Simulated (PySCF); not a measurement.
C7H16O: results and run times by method

C7H16O (SMILES CCC(C)C(C)OC) has 24 atoms, and is taken here as neutral and with spin multiplicity 1. An NMR calculation at the PBE0/6-31G* level (144 basis functions) finished in 22 s in PySCF, on 1 thread of an Arm Neoverse V1. Every run below took under a minute.

Neighbour distances: C–O 1.40 to 1.42 Å, C–C 1.52 to 1.55 Å, C–H 1.08 to 1.11 Å. NMR calculation, run with PySCF 2.14.0 (with in-house routines). Settings: 6-31G* (144 functions); density fitting. PBE0 took 22 s on 1 thread of an Arm Neoverse V1. Result: mean C shielding 161.4 ppm, mean H shielding 30.67 ppm, HOMO–LUMO gap 9.49 eV.

Another geometry was used too. Neighbour distances: C–O 1.41 to 1.42 Å, C–C 1.53 to 1.55 Å, C–H 1.09 to 1.11 Å. Single point, run with PySCF 2.14.0 (with in-house routines). Settings: cc-pVDZ (192 functions); density fitting. OPBE took 38 s on 1 thread of an Arm Neoverse V1. Result: energy −351.46080 hartree, HOMO–LUMO gap 6.66 eV, dipole 0.95 D.

Each time is the wall time of a single run on a shared host, where other jobs can slow it. Results belong to these settings; their convergence is not shown here.
